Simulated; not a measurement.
# Timings for CH6BISi: r²SCAN, CCSD(T) and more

CH6BISi (SMILES [SiH3]CBI) has 10 atoms, and is taken here as neutral and with spin multiplicity 1. A run at the CCSD(T)/def2-SVP level (102 basis functions) finished in 9.6 s, on 2 threads of an Intel Xeon at 2.7 GHz. Every run below took under a minute.

Neighbour distances include: B–I 2.15 Å, Si–C 1.92 Å, B–C 1.54 Å, Si–H 1.50 Å. Single points, run with an electronic-structure code. Settings: core potential. Each run used 2 threads of an Intel Xeon at 2.7 GHz.
- PBE0 (def2-TZVPD, 230 functions; also forces): 9.9 s; energy −653.62090 hartree, HOMO–LUMO gap 5.65 eV, dipole 1.63 D
- MP2 (def2-TZVPP, 238 functions; 11 frozen orbitals): 7.8 s; energy −652.60375 hartree, correlation energy −0.90367 hartree
- CCSD(T) (def2-SVP, 102 functions; 11 frozen orbitals): 9.6 s; energy −652.03613 hartree, correlation energy −0.51802 hartree

No ratio to PBE0/def2-TZVPD is drawn for MP2/def2-TZVPP or CCSD(T)/def2-SVP, since the runs differ in settings.

Another geometry was used too. Neighbour distances include: B–I 2.11 Å, Si–C 1.93 Å, B–C 1.54 Å, Si–H 1.46 Å. Single point, computed with an electronic-structure code. Settings: def2-SVP (102 functions); no search from other starts; core potential. r²SCAN-D4 took 1.5 s on 2 threads of an Intel Xeon at 2.7 GHz. Result: energy −653.68243 hartree.

The CCSD(T)/def2-SVP run was launched with `dft run input.yaml --threads 2 --pin off --max-ram 4350MiB --events-out events.jsonl --progress --plain --runs-dir runs`.

Times are wall-clock times, each measured once on a shared host, where other jobs can slow it. The times of the program are those of a development build of December 2026. Unless noted, its times include a search for a lower state from other starts. Results belong to these settings; their convergence is not shown here.
